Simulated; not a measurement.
# C2H3BN at 6 levels of theory: results, times and hardware

C2H3BN has 7 atoms, and is taken here as neutral and with spin multiplicity 2. A run at the CCSD(T)/def2-TZVPP level (166 basis functions) needed 2.1 min, on 2 threads of an Arm Neoverse V1. Every run below took under five minutes.

Neighbour distances include: C–N 1.29 to 1.44 Å, C–C 1.37 Å, B–C 1.49 Å, C–H 1.08 Å. The geometry need not be a minimum. Single points, run with an electronic-structure code. Settings: def2-TZVPP (166 functions); unrestricted. Hardware for each run: 2 threads of an Arm Neoverse V1.
- PBE-D4: 2.8 s; energy −157.32986 hartree
- r²SCAN-D4: 6.5 s; energy −157.43978 hartree
- B3LYP-D4: 3.8 s; energy −157.54673 hartree
- PBE0-D4: 3.9 s; energy −157.34080 hartree
- ωB97M-V: 12 s; energy −157.46935 hartree
- CCSD(T) (4 frozen orbitals): 2.1 min; energy −157.17755 hartree, correlation energy −0.62881 hartree

No ratio to PBE-D4 is drawn for the higher levels, because of different settings or searches for a lower state.

The CCSD(T) run was launched with `dft run in.yaml --threads 2 --pin off --events-out ev --progress --plain --max-ram 4352MiB`.

Times are wall-clock times, each measured once on a shared host, where other jobs can slow it. The program was a development build of December 2026, and later builds may differ in speed. Unless noted, its times include a search for a lower state from other starts. Results belong to these settings; their convergence is not shown here.
